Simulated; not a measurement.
# The cost of calculations on C2H6N

C2H6N has 9 atoms, and is taken here with a charge of −1 and with spin multiplicity 1. A run at the CCSD(T)/def2-TZVPPD level (213 basis functions) finished in 71 s, on 2 threads of an Arm Neoverse V2.

Neighbour distances: C–C 1.35 Å, N–H 1.02 to 1.06 Å, C–H 1.10 to 1.11 Å. No bond of normal length joins C2H3 and NH3, which come within 2.03 Å. Single points, run with an electronic-structure code. Settings: def2-TZVPPD (213 functions). Each one ran with 2 threads of an Arm Neoverse V2.
- PBE-D4: 2.0 s; energy −134.38001 hartree
- r²SCAN-D4: 3.7 s; energy −134.46782 hartree
- B3LYP-D4: 2.8 s; energy −134.57494 hartree
- PBE0-D4: 2.7 s; energy −134.38744 hartree, HOMO–LUMO gap 3.95 eV
- ωB97M-V: 9.0 s; energy −134.47992 hartree
- CCSD(T) (3 frozen orbitals): 71 s; energy −134.27186 hartree, correlation energy −0.64820 hartree

At the same numerical settings on the same kind of machine, r²SCAN-D4 took about 1.9 times as long as PBE-D4, ωB97M-V about 4.5 times and CCSD(T) about 36 times. The highest filled level lies above zero in at least one run, where the extra charge is then held only by the finite basis.

The CCSD(T) run was launched with `dft run in.yaml --threads 2 --pin off --events-out ev --progress --plain --max-ram 4352MiB`.

Each time is the wall time of a single run on a shared host, where other jobs can slow it. The program was a development build of December 2026, and later builds may differ in speed. Unless noted, its times include a search for a lower state from other starts. The results hold for the settings shown, and need not be converged.
